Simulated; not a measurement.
ZrO2: results and run times by method

The system is a periodic cell of composition ZrO2. A run at the HSE06 level (96 atoms, 1×1×1 shifted k mesh) took 53 s, on one NVIDIA GB300 GPU and 8 threads of an Arm Neoverse V2. Every run below took under a minute.

Cell: 96 atoms, space group Pca2_1, edges of 10.513, 10.100 and 10.141 Å, angles of 90°, 11.22 Å³ per atom. Single points with forces, populations and analysis of states, computed with an electronic-structure code. Settings: a 1×1×1 shifted k mesh; no spin polarisation; symmetry off. Each run used one NVIDIA GB300 GPU and 8 threads of an Arm Neoverse V2.

Method  Basis        Gap (eV)  Largest force (eV/Å)  Wall time  Notes
PBEsol  PAW, 420 eV  4.01      0.010                 5.1 s      also stress
r²SCAN  PAW, 500 eV  4.59      0.075                 6.8 s
HSE06   PAW, 420 eV  5.70      0.118                 53 s

No ratio to PBEsol is drawn for r²SCAN or HSE06, since the runs differ in settings. From PBEsol to HSE06 the gap goes from 4.01 to 5.70 eV.

The HSE06 run was launched with:
    dft run in.yaml --threads 8 --pin off --max-ram 118750MiB --runs-dir r --events-out ev --progress --plain --backend cuda --devices 0,

Each time is the wall time of a single run on a shared host, where other jobs can slow it. Other jobs may have used the GPU too. The program was a development build of December 2026, and later builds may differ in speed. Gaps are read on the k mesh, which can miss the band edges. Results belong to these settings; their convergence is not shown here.
